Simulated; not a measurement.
# Timings for AlSiH6: PBE, CCSDT(Q) and more

AlSiH6 has 8 atoms, and is taken here as neutral and with spin multiplicity 2. A run at the CCSDT(Q)/cc-pVDZ level (66 basis functions) took 30 s, on one NVIDIA H100 GPU and 2 threads of an AMD EPYC 7R13 (Zen 3). Every run below took under a minute.

Neighbour distances: Si–H 1.49 to 1.55 Å, Al–H 1.59 to 1.87 Å. The geometry need not be a minimum. Single points, computed with an electronic-structure code. Settings: cc-pVDZ (66 functions).

| Method | Energy (hartree) | Correlation energy (hartree) | Wall time | Hardware | Notes |
| --- | --- | --- | --- | --- | --- |
| LDA | −533.10423 | – | 1.7 s | 1 thread, AMD EPYC 7R13 (Zen 3) | unrestricted |
| PBE | −535.09646 | – | 4.0 s | 1 thread, AMD EPYC 7R13 (Zen 3) | unrestricted |
| r²SCAN | −535.34209 | – | 12 s | 1 thread, AMD EPYC 7R13 (Zen 3) | unrestricted |
| HF | −534.22474 | – | 1.4 s | 1 thread, AMD EPYC 7R13 (Zen 3) | unrestricted |
| B3LYP | −535.45558 | – | 4.2 s | 1 thread, AMD EPYC 7R13 (Zen 3) | unrestricted |
| PBE0 | −535.15796 | – | 2.7 s | 1 thread, AMD EPYC 7R13 (Zen 3) | unrestricted |
| ωB97M-V | −535.33106 | – | 9.0 s | 1 thread, AMD EPYC 7R13 (Zen 3) | unrestricted |
| B2PLYP | −535.13868 | – | 2.8 s | 1 thread, AMD EPYC 7R13 (Zen 3) | 10 frozen orbitals; unrestricted |
| RPA@PBE | −534.61809 | −0.41738 | 6.0 s | 1 thread, AMD EPYC 7R13 (Zen 3) | 10 frozen orbitals; unrestricted |
| SC-NEVPT2(3,3) | −534.40739 | – | 6.5 s | 1 thread, AMD EPYC 7R13 (Zen 3) | frozen core; restricted open-shell |
| CCSD(T) | −534.46412 | −0.23938 | 9.5 s | 1 thread, AMD EPYC 7R13 (Zen 3) | 10 frozen orbitals; unrestricted |
| CCSDT(Q) | −534.46550 | −0.24076 | 30 s | 1 × NVIDIA H100 + 2 threads, AMD EPYC 7R13 (Zen 3) | 10 frozen orbitals; unrestricted |

No ratio to PBE is drawn for the higher levels, because of different hardware or settings or searches for a lower state. CCSDT(Q) lies 1.38 millihartree below CCSD(T).

The CCSDT(Q) run was launched with `dft run in.yaml --threads 2 --pin off --events-out ev --progress --plain --max-ram 16896MiB --backend cuda --devices 0, --max-vram 18GiB`.

Each time is the wall time of a single run on a shared host, where other jobs can slow it. Other jobs may have used the GPU too. The times of the program are those of a development build of December 2026. Unless noted, its times include a search for a lower state from other starts. Results belong to these settings; their convergence is not shown here.
